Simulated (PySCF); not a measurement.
# How long does PBE0 take for C6H6O2?

C6H6O2 (SMILES C#CCC(=C)OC=O) has 14 atoms, and is taken here as neutral and with spin multiplicity 1. An NMR calculation at the PBE0/pcSseg-1 level (166 basis functions) needed 23 s in PySCF, on 1 thread of an Intel Xeon 6975P-C (Granite Rapids).

Neighbour distances: C–O 1.19 to 1.38 Å, C–C 1.21 to 1.50 Å, C–H 1.07 to 1.11 Å. NMR calculations, run with PySCF 2.14.0 (with in-house routines). Settings: pcSseg-1 (166 functions); density fitting. Each one ran with 1 thread of an Intel Xeon 6975P-C (Granite Rapids).
- KT2: 38 s; mean C shielding 87.9 ppm, mean H shielding 26.64 ppm, HOMO–LUMO gap 4.71 eV
- PBE0 (continuum solvent, benzene): 23 s; mean C shielding 81.5 ppm, mean H shielding 26.62 ppm, HOMO–LUMO gap 6.87 eV

No ratio is drawn from the two times, since the runs differ in settings.

Times are wall-clock times, each measured once on a shared host, where other jobs can slow it. The results hold for the settings shown, and need not be converged.
